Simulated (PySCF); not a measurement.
# What CAM-B3LYP and PBE0 cost for C5H8F4O

C5H8F4O (SMILES CCOC(F)CC(F)(F)F) has 18 atoms, and is taken here as neutral and with spin multiplicity 1. An NMR calculation at the PBE0/pcSseg-1 level (210 basis functions) finished in 97 s in PySCF, on 1 thread of an Intel Xeon at 2.5 GHz. Every run below took under five minutes.

Neighbour distances: C–F 1.33 to 1.38 Å, C–O 1.36 to 1.42 Å, C–C 1.51 Å, C–H 1.10 to 1.11 Å. NMR calculations, run with PySCF 2.14.0 (with in-house routines). Settings: pcSseg-1 (210 functions); density fitting. Hardware for each run: 1 thread of an Intel Xeon at 2.5 GHz.

| Method | Mean C shielding (ppm) | Mean H shielding (ppm) | HOMO–LUMO gap (eV) | Wall time | Notes |
| --- | --- | --- | --- | --- | --- |
| CAM-B3LYP | 108.7 | 28.69 | 12.36 | 1.9 min |  |
| PBE0 | 112.0 | 28.54 | 10.19 | 97 s | continuum solvent, chloroform |

No ratio is drawn from the two times, since the runs differ in settings.

Times are wall-clock times, each measured once on a shared host, where other jobs can slow it. Results belong to these settings; their convergence is not shown here.
